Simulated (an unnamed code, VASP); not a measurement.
# SrTlF3: results and run times by method

The system is a crystal of composition SrTlF3. A run at the HSE06 level (5 atoms, 4×4×4 k mesh) needed 16 s in the unnamed code, on 4 threads of an Arm Neoverse V1.

Cell: 5 atoms, space group Pm-3m, edges of 4.709 Å, angles of 90°, 20.88 Å³ per atom. Single points with forces and stress, run with the unnamed code. Settings: no spin polarisation.

| Method | Basis | k mesh | Gap (eV) | Pressure (GPa) | Wall time | Hardware | Notes |
| --- | --- | --- | --- | --- | --- | --- | --- |
| PBE | PAW, 420 eV | 6×6×6 | 4.42 | 1.8 | 2.2 s | 2 threads, Arm Neoverse V1 | also bands on a path |
| r²SCAN | PAW, 500 eV | 4×4×4 | 4.90 | 0.0 | 1.9 s | 4 threads, Arm Neoverse V1 |  |
| HSE06 | PAW, 420 eV | 4×4×4 | 5.87 | 1.0 | 16 s | 4 threads, Arm Neoverse V1 | also fields on a grid |

No ratio to PBE is drawn for r²SCAN or HSE06, since the runs differ in hardware and settings.

The cell is the same as above. Single points, computed with VASP 6.6.1. Settings: no spin polarisation.

| Method | Basis | k mesh | Gap (eV) | Pressure (GPa) |
| --- | --- | --- | --- | --- |
| PBE | PAW (F, Sr_sv, Tl_d), 520 eV | 6×6×6 | 4.41 | 2.0 |
| r²SCAN | PAW (F, Sr_sv, Tl_d), 660 eV | 4×4×4 | 4.89 | 0.1 |
| HSE06 | PAW (F, Sr_sv, Tl_d), 520 eV | 4×4×4 | 5.86 | 1.2 |

Starting cell: 5 atoms, space group Pm-3m, edges of 4.685 Å, angles of 90°, 20.57 Å³ per atom. Relaxation of cell and atoms, run with the unnamed code. Further output: fields on a grid. Settings: plane waves to 500 eV with PAW; a 6×6×6 k mesh; no spin polarisation. r²SCAN+rVV10 took 17 s on 2 threads of an Arm Neoverse V2. Result: relaxed volume 20.50 Å³/atom, gap 4.83 eV.

The HSE06 (unnamed code) run was launched with `dft run input.yaml --threads 4 --pin off --max-ram 4608MiB --backend cpu --events-out ev --progress --plain --runs-dir out`.

Each time is the wall time of a single run on a host shared with other jobs, which makes it rough. The unnamed code was a development build of December 2026, and later builds may differ in speed. Gaps are read on the k mesh, which can miss the band edges. The results hold for the settings shown, and need not be converged.
